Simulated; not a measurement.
# What r²SCAN and CCSD(T) cost for CH3F3InN

CH3F3InN (SMILES FC=[NH+][InH-]([F])[F]) has 9 atoms, and is taken here as neutral and with spin multiplicity 1. A run at the CCSD(T)/def2-SVP level (111 basis functions) took 29 s, on 2 threads of an Arm Neoverse V1.

Neighbour distances include: In–F 1.96 to 2.00 Å, In–N 2.33 Å, C–F 1.31 Å, C–N 1.26 Å. Single points, run with an electronic-structure code. Settings: core potential. Each run used 2 threads of an Arm Neoverse V1.

| Method | Basis | Energy (hartree) | Correlation energy (hartree) | Wall time | Notes |
| --- | --- | --- | --- | --- | --- |
| MP2 | def2-TZVPP (247 functions) | −583.23268 | −1.40255 | 9.0 s | 9 frozen orbitals |
| CCSD(T) | def2-SVP (111 functions) | −582.32547 | −0.99482 | 29 s | 9 frozen orbitals |

No cost ratio is given, since the runs differ in settings.

Another geometry was used too. Neighbour distances include: In–F 1.96 Å, In–N 2.36 Å, C–F 1.30 Å, C–N 1.25 Å. Single point, computed with an electronic-structure code. Settings: def2-SVP (111 functions); no search from other starts; core potential. r²SCAN-D4 took 2.6 s on 2 threads of an Arm Neoverse V1. Result: energy −583.94697 hartree.

The CCSD(T)/def2-SVP run was launched with `dft run input.yaml --threads 2 --pin off --max-ram 4350MiB --events-out events.jsonl --progress --plain --runs-dir runs`.

Each time is the wall time of a single run on a shared host, where other jobs can slow it. The program was a development build of December 2026, and later builds may differ in speed. Unless noted, its times include a search for a lower state from other starts. Results belong to these settings; their convergence is not shown here.
